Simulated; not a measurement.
Timings for Hf4S4: PBE and r²SCAN

The system is a slab of composition Hf4S4. A run at the r²SCAN level (8 atoms, 12×12×1 k mesh) needed 2.2 min, on 1 thread of an Arm Neoverse V2. Every run below took under five minutes.

Cell: 8 atoms, edges of 3.399, 3.399 and 27.079 Å, angles of 90°, 90° and 120°. Single points with forces and stress, run with an electronic-structure code. Settings: a 12×12×1 k mesh; no spin polarisation. Each run used 1 thread of an Arm Neoverse V2.

Method  Basis        Gap (eV)  Largest force (eV/Å)  Wall time  Notes
PBE     PAW, 420 eV  none      2.540                 36 s
r²SCAN  PAW, 500 eV  none      2.827                 2.2 min    also fields on a grid

No ratio is drawn from the two times, since the runs differ in settings. The forces show that the atoms are well away from equilibrium.

The r²SCAN run was launched with:
    dft run input.yaml --threads 1 --pin off --max-ram 2560MiB --backend cpu --events-out ev --progress --plain --runs-dir out

Each time is the wall time of a single run on a host shared with other jobs, which makes it rough. The times of the program are those of a development build of December 2026. Results belong to these settings; their convergence is not shown here.
